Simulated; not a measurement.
# Timings for Li4Si4: PBE, CCSD(T) and more

Li4Si4 has 8 atoms, and is taken here with a charge of −1 and with spin multiplicity 2. A run at the CCSD(T)/def2-SVPD level (144 basis functions) finished in 56 s, on 4 threads of an Arm Neoverse V2, building on an earlier run.

Neighbour distances: Si–Si 2.17 to 2.26 Å, Li–Si 2.45 to 2.79 Å, Li–Li 2.81 to 3.14 Å. Single points, run with an electronic-structure code. Settings: unrestricted; no search from other starts. Each run used 4 threads of an Arm Neoverse V2.

| Method | Basis | Energy (hartree) | Correlation energy (hartree) | Wall time | Notes |
| --- | --- | --- | --- | --- | --- |
| PBE-D4 | def2-TZVPD (240 functions) | −1187.50307 | – | 7.5 s | started from an earlier run; also forces |
| r²SCAN-D4 | def2-TZVPD (240 functions) | −1188.03718 | – | 17 s | started from an earlier run |
| HF | STO-3G (56 functions) | −1171.81616 | – | 0.55 s |  |
| B3LYP-D4 | def2-TZVPD (240 functions) | −1188.25715 | – | 13 s | started from an earlier run |
| PBE0-D4 | def2-TZVPD (240 functions) | −1187.60732 | – | 13 s | started from an earlier run |
| ωB97M-V | def2-TZVPD (240 functions) | −1188.03741 | – | 47 s | started from an earlier run |
| MP2 | def2-TZVPD (240 functions) | −1186.16281 | −0.59897 | 9.0 s | 20 frozen orbitals; started from an earlier run |
| CCSD(T) | def2-SVPD (144 functions) | −1185.67581 | −0.51866 | 56 s | 20 frozen orbitals; started from an earlier run |

No ratio to PBE-D4/def2-TZVPD is drawn for the higher levels, since the runs differ in settings. The highest filled level lies above zero in at least one run, where the extra charge is then held only by the finite basis. ⟨S²⟩ of the unrestricted determinant reaches 1.88, against 0.75 for a pure spin state. The T1 diagnostic reaches 0.071, so coupled cluster is less dependable here than usual.

The CCSD(T)/def2-SVPD run was launched with `dft run in.yaml --threads 4 --pin off --events-out ev --progress --plain --max-ram 4787MiB`.

Times are wall-clock times, each measured once on a shared host, where other jobs can slow it. The program was a development build of December 2026, and later builds may differ in speed. Results belong to these settings; their convergence is not shown here.
